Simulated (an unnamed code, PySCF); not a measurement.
# C5H6OS2 at 4 levels of theory: results, times and hardware

C5H6OS2 (SMILES CSc1ccc(O)s1) has 14 atoms, and is taken here as neutral and with spin multiplicity 1. A run at the CCSD(T)/def2-SVP level (150 basis functions) took 40 s in the unnamed code, on 4 threads of an Arm Neoverse V1.

Neighbour distances include: C–S 1.75 to 1.83 Å, C–O 1.35 Å, C–C 1.39 to 1.43 Å, O–H 0.97 Å. Single points, computed with the unnamed code. Each one ran with 4 threads of an Arm Neoverse V1.
- MP2 (def2-TZVPP, 354 functions; 16 frozen orbitals): 13 s; energy −1064.24259 hartree, correlation energy −1.39698 hartree
- CCSD(T) (def2-SVP, 150 functions; 16 frozen orbitals): 40 s; energy −1063.47502 hartree, correlation energy −1.21693 hartree

No cost ratio is given, since the runs differ in settings.

Another geometry was used too. Neighbour distances include: C–S 1.74 to 1.82 Å, C–O 1.35 Å, C–C 1.36 to 1.41 Å, O–H 0.96 Å. NMR calculation, run with PySCF 2.14.0 (with in-house routines). Settings: pcSseg-1 (180 functions); density fitting; WP04 on 1 thread of an Intel Xeon 6975P-C (Granite Rapids). Result: mean C shielding 58.7 ppm, mean H shielding 28.03 ppm, HOMO–LUMO gap 4.43 eV.

Neighbour distances include: C–S 1.74 to 1.82 Å, C–O 1.35 Å, C–C 1.36 to 1.41 Å, O–H 0.96 Å. Single point, computed with the unnamed code. Settings: def2-SVP (150 functions); no search from other starts. r²SCAN-D4 took 2.4 s on 4 threads of an Arm Neoverse V1. Result: energy −1065.07629 hartree.

The CCSD(T)/def2-SVP run was launched with `dft run input.yaml --threads 4 --pin off --max-ram 7830MiB --events-out events.jsonl --progress --plain --runs-dir runs`.

Times are wall-clock times, each measured once on a host shared with other jobs, which makes it rough. The unnamed code was a development build of December 2026, and later builds may differ in speed. Unless noted, its times include a search for a lower state from other starts. The results hold for the settings shown, and need not be converged.
